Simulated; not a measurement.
# CH4Sn at 2 levels of theory: results, times and hardware

CH4Sn has 6 atoms, and is taken here as neutral and with spin multiplicity 1. A run at the r²SCAN-D4/def2-SVP level (60 basis functions) needed 0.60 s, on 1 thread of an Intel Xeon 6975P-C (Granite Rapids). Every run below took under ten seconds.

Neighbour distances: Sn–C 2.02 Å, C–H 1.09 Å. No bond of normal length joins CH2Sn, H and H, which come within 0.81 Å. Single points, run with an electronic-structure code. Hardware for each run: 1 thread of an Intel Xeon 6975P-C (Granite Rapids).

| Method | Basis | Energy (hartree) | HOMO–LUMO gap (eV) | Wall time | Notes |
| --- | --- | --- | --- | --- | --- |
| r²SCAN-D4 | def2-SVP (60 functions) | −254.71980 | 1.66 | 0.60 s | no search from other starts; core potential |
| HF | STO-3G (36 functions) | −6002.83497 | – | 0.24 s |  |

No ratio is drawn from the two times, since the runs differ in settings.

The r²SCAN-D4/def2-SVP run was launched with `dft run input.yaml --threads 1 --pin off --max-ram 2610MiB --events-out events.jsonl --progress --plain --runs-dir runs`.

Times are wall-clock times, each measured once on a shared host, where other jobs can slow it. The program was a development build of December 2026, and later builds may differ in speed. Unless noted, its times include a search for a lower state from other starts. The results hold for the settings shown, and need not be converged.
